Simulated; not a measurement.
# Timings for BSiPH2F2: HF and r²SCAN

BSiPH2F2 (SMILES FB[PH]#[Si]F) has 7 atoms, and is taken here as neutral and with spin multiplicity 1. A run at the r²SCAN-D4/def2-SVP level (88 basis functions) finished in 2.0 s, on 1 thread of an AMD EPYC 7R43 (Zen 3).

Neighbour distances include: Si–P 2.23 Å, Si–F 1.64 Å, B–P 1.84 Å, B–F 1.32 Å. Single points, computed with an electronic-structure code. Each one ran with 1 thread of an AMD EPYC 7R43 (Zen 3).
- r²SCAN-D4 (def2-SVP, 88 functions; no search from other starts): 2.0 s; energy −856.12602 hartree, HOMO–LUMO gap 2.91 eV
- HF (STO-3G, 35 functions): 0.22 s; energy −844.17603 hartree

No ratio is drawn from the two times, since the runs differ in settings.

The r²SCAN-D4/def2-SVP run was launched with `dft run input.yaml --threads 1 --pin off --max-ram 2610MiB --events-out events.jsonl --progress --plain --runs-dir runs`.

Each time is the wall time of a single run on a host shared with other jobs, which makes it rough. The program was a development build of December 2026, and later builds may differ in speed. Unless noted, its times include a search for a lower state from other starts. The results hold for the settings shown, and need not be converged.
